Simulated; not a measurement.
# Timings for C5H6N2Se: r²SCAN, CCSD(T) and more

C5H6N2Se (SMILES C[Se]c1ncccn1) has 14 atoms, and is taken here as neutral and with spin multiplicity 1. A run at the CCSD(T)/def2-SVP level (160 basis functions) finished in 63 s, on 4 threads of an Arm Neoverse V1. Every run below took under five minutes.

Neighbour distances: C–Se 1.89 to 1.94 Å, C–N 1.33 Å, C–C 1.39 to 1.40 Å, C–H 1.09 to 1.10 Å. Single points, run with an electronic-structure code. Each run used 4 threads of an Arm Neoverse V1.

| Method | Basis | Energy (hartree) | Correlation energy (hartree) | HOMO–LUMO gap (eV) | Dipole (D) | Wall time | Notes |
| --- | --- | --- | --- | --- | --- | --- | --- |
| PBE0 | def2-SVPD (229 functions) | −2704.05858 | – | 4.94 | 2.53 | 9.3 s | also forces |
| MP2 | def2-TZVPP (349 functions) | −2703.13645 | −1.46128 | – | – | 14 s | 16 frozen orbitals |
| CCSD(T) | def2-SVP (160 functions) | −2702.33359 | −1.29652 | – | – | 63 s | 16 frozen orbitals |

No ratio to PBE0/def2-SVPD is drawn for MP2/def2-TZVPP or CCSD(T)/def2-SVP, since the runs differ in settings.

Another geometry was used too. Neighbour distances: C–Se 1.92 to 1.96 Å, C–N 1.32 Å, C–C 1.39 Å, C–H 1.08 to 1.09 Å. Single point, run with an electronic-structure code. Settings: def2-SVP (160 functions); no search from other starts. r²SCAN-D4 took 2.4 s on 4 threads of an Arm Neoverse V1. Result: energy −2704.48206 hartree.

The CCSD(T)/def2-SVP run was launched with `dft run input.yaml --threads 4 --pin off --max-ram 7830MiB --events-out events.jsonl --progress --plain --runs-dir runs`.

Times are wall-clock times, each measured once on a shared host, where other jobs can slow it. The program was a development build of December 2026, and later builds may differ in speed. Unless noted, its times include a search for a lower state from other starts. Results belong to these settings; their convergence is not shown here.
